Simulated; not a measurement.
# What PBE and PBE0 cost for ZrSnF6

The system is a crystal of composition ZrSnF6. A run at the PBE0 level (16 atoms, 2×4×2 k mesh) finished in 56 s, on 6 threads of an Intel Xeon Platinum 8488C (Sapphire Rapids). Every run below took under a minute.

Starting cell: 16 atoms, space group P2/c, edges of 6.612, 5.250 and 7.393 Å, angles of 90°, 120.4° and 90°, 13.83 Å³ per atom. Relaxations of cell and atoms, run with an electronic-structure code. Settings: a 2×2×2 k mesh; no spin polarisation. Each run used 6 threads of an Intel Xeon Platinum 8488C (Sapphire Rapids).
- PBE (plane waves to 420 eV with PAW (an earlier set)): 18 s; relaxed volume 14.77 Å³/atom, gap 4.08 eV
- PBEsol (plane waves to 420 eV with PAW (an earlier set)): 11 s; relaxed volume 13.75 Å³/atom, gap 3.95 eV
- r²SCAN (plane waves to 500 eV with PAW (an earlier set)): 22 s; relaxed volume 13.97 Å³/atom, gap 4.27 eV

No ratio to PBE is drawn for r²SCAN, since the runs differ in settings.

Another cell: 16 atoms, space group P2/c, edges of 6.646, 5.303 and 7.326 Å, angles of 90°, 120° and 90°, 13.97 Å³ per atom. Single point with forces, stress, DOS, Bader charges, populations and fields on a grid, computed with an electronic-structure code. Settings: plane waves to 420 eV with PAW (an earlier set); a 2×4×2 k mesh; no spin polarisation. PBE0 took 56 s on 6 threads of an Intel Xeon Platinum 8488C (Sapphire Rapids). Result: gap 5.75 eV, pressure 0.3 GPa, largest force 0.177 eV/Å.

The PBE0 run was launched with `dft run input.yaml --threads 6 --pin off --max-ram 14336MiB --backend cpu --events-out ev --progress --plain --runs-dir out`.

Each time is the wall time of a single run on a shared host, where other jobs can slow it. The program was a development build of December 2026, and later builds may differ in speed. Gaps are read on the k mesh, which can miss the band edges. Results belong to these settings; their convergence is not shown here.
